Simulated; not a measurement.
Si3NH7Br at 2 levels of theory: results, times and hardware

Si3NH7Br has 12 atoms, and is taken here with a charge of −1 and with spin multiplicity 1. A run at the r²SCAN-D4/def2-SVPD level (189 basis functions) took 6.0 s, on 4 threads of an AMD EPYC (Zen 3). Every run below took under ten seconds.

Neighbour distances: Si–Br 2.24 Å, Si–Si 2.43 Å, Si–N 1.66 to 1.83 Å, Si–H 1.46 to 1.53 Å. Single points, computed with an electronic-structure code. Each run used 4 threads of an AMD EPYC (Zen 3).

Method     Basis                      Energy (hartree)  Wall time  Notes
r²SCAN-D4  def2-SVPD (189 functions)  −3500.96220       6.0 s      no search from other starts
HF         STO-3G (57 functions)      −3459.18334       0.96 s

No cost ratio is given, since the runs differ in settings.

The r²SCAN-D4/def2-SVPD run was launched with:
    dft run input.yaml --threads 4 --pin off --max-ram 7830MiB --events-out events.jsonl --progress --plain --runs-dir runs

Each time is the wall time of a single run on a shared host, where other jobs can slow it. The times of the program are those of a development build of December 2026. Unless noted, its times include a search for a lower state from other starts. Results belong to these settings; their convergence is not shown here.
